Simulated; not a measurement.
# What LDA and CCSD(T) cost for AlGeSiH7

AlGeSiH7 (SMILES [SiH3][AlH][GeH3]) has 10 atoms, and is taken here as neutral and with spin multiplicity 1. A run at the CCSD(T)/def2-TZVPP level (230 basis functions) needed 3.6 min, on 2 threads of an Intel Xeon at 2.5 GHz. Every run below took under five minutes.

Neighbour distances include: Al–Ge 2.48 Å, Al–Si 2.46 Å, Ge–H 1.54 Å, Si–H 1.49 Å. Single points, run with an electronic-structure code. Each one ran with 2 threads of an Intel Xeon at 2.5 GHz.

| Method | Basis | Energy (hartree) | Correlation energy (hartree) | HOMO–LUMO gap (eV) | Dipole (D) | Wall time | Notes |
| --- | --- | --- | --- | --- | --- | --- | --- |
| LDA | def2-TZVPP (230 functions) | −2607.67933 | – | 3.09 | – | 7.5 s |  |
| BLYP-D4 | def2-TZVPP (230 functions) | −2613.17829 | – | 3.17 | – | 9.5 s |  |
| B97M-V | def2-TZVPP (230 functions) | −2612.61041 | – | 3.51 | – | 26 s |  |
| r²SCAN-D4 | def2-TZVPP (230 functions) | −2613.05881 | – | 3.62 | 0.44 | 17 s | also forces |
| BHLYP-D4 | def2-TZVPP (230 functions) | −2613.11365 | – | 6.60 | – | 13 s |  |
| HSE06-D4 | def2-TZVPP (230 functions) | −2612.61256 | – | 4.16 | – | 14 s |  |
| PBE0-D4 | def2-TZVPP (230 functions) | −2612.62617 | – | 4.91 | – | 13 s |  |
| PBE-QIDH | def2-TZVPP (230 functions) | −2612.11686 | – | – | – | 22 s | 19 frozen orbitals |
| MP2 | def2-QZVPP (439 functions) | −2611.10110 | −0.75248 | – | – | 69 s | 19 frozen orbitals |
| RPA@PBE | def2-TZVPP (230 functions) | −2611.11490 | −0.88517 | – | – | 13 s | 19 frozen orbitals |
| CCSD(T) | def2-TZVPP (230 functions) | −2610.83602 | −0.54550 | – | – | 3.6 min | 19 frozen orbitals |

At the same numerical settings on the same kind of machine, PBE-QIDH/def2-TZVPP took about 2.3 times as long as BLYP-D4/def2-TZVPP, RPA@PBE/def2-TZVPP about 1.4 times and CCSD(T)/def2-TZVPP about 22 times. No ratio to BLYP-D4/def2-TZVPP is drawn for r²SCAN-D4/def2-TZVPP or MP2/def2-QZVPP, since the runs differ in settings.

The CCSD(T)/def2-TZVPP run was launched with `dft run in.yaml --threads 2 --pin off --events-out ev --progress --plain --max-ram 4352MiB`.

Times are wall-clock times, each measured once on a shared host, where other jobs can slow it. The program was a development build of December 2026, and later builds may differ in speed. Unless noted, its times include a search for a lower state from other starts. The results hold for the settings shown, and need not be converged.
